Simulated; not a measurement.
# Ga2H3F at 11 levels of theory: results, times and hardware

Ga2H3F (SMILES [F][GaH][GaH2]) has 6 atoms, and is taken here as neutral and with spin multiplicity 1. A run at the CCSD(T)/def2-TZVPP level (169 basis functions) took 70 s, on 2 threads of an Arm Neoverse V1. Every run below took under five minutes.

Neighbour distances: Ga–Ga 2.47 Å, Ga–F 1.77 Å, Ga–H 1.57 Å. Single points, run with an electronic-structure code. Each run used 2 threads of an Arm Neoverse V1.

| Method | Basis | Energy (hartree) | Correlation energy (hartree) | HOMO–LUMO gap (eV) | Dipole (D) | Wall time | Notes |
| --- | --- | --- | --- | --- | --- | --- | --- |
| BLYP-D4 | def2-TZVPP (169 functions) | −3951.56285 | – | 3.10 | – | 2.0 s |  |
| revPBE-D4 | def2-TZVPP (169 functions) | −3951.11841 | – | 3.23 | – | 2.0 s |  |
| B97M-V | def2-TZVPP (169 functions) | −3950.65341 | – | 3.54 | – | 8.5 s |  |
| r²SCAN-D4 | def2-TZVPP (169 functions) | −3951.36084 | – | 3.66 | 2.33 | 5.0 s | also forces |
| CAM-B3LYP-D4 | def2-TZVPP (169 functions) | −3951.64265 | – | 7.20 | – | 3.5 s |  |
| HSE06-D4 | def2-TZVPP (169 functions) | −3950.81566 | – | 4.28 | – | 3.5 s |  |
| PBE0-D4 | def2-TZVPP (169 functions) | −3950.82137 | – | 5.04 | – | 3.1 s |  |
| PBE-QIDH | def2-TZVPP (169 functions) | −3950.13124 | – | – | – | 5.5 s | 19 frozen orbitals |
| MP2 | def2-QZVPP (325 functions) | −3949.06852 | −1.22588 | – | – | 20 s | 19 frozen orbitals |
| RPA@PBE | def2-TZVPP (169 functions) | −3948.78484 | −1.10538 | – | – | 5.5 s | 19 frozen orbitals |
| CCSD(T) | def2-TZVPP (169 functions) | −3948.49557 | −0.73930 | – | – | 70 s | 19 frozen orbitals |

At the same numerical settings on the same kind of machine, PBE-QIDH/def2-TZVPP took about 2.8 times as long as BLYP-D4/def2-TZVPP, RPA@PBE/def2-TZVPP about 2.8 times and CCSD(T)/def2-TZVPP about 35 times. No ratio to BLYP-D4/def2-TZVPP is drawn for r²SCAN-D4/def2-TZVPP or MP2/def2-QZVPP, since the runs differ in settings.

The CCSD(T)/def2-TZVPP run was launched with `dft run in.yaml --threads 2 --pin off --events-out ev --progress --plain --max-ram 4352MiB`.

Times are wall-clock times, each measured once on a shared host, where other jobs can slow it. The times of the program are those of a development build of December 2026. Unless noted, its times include a search for a lower state from other starts. Results belong to these settings; their convergence is not shown here.
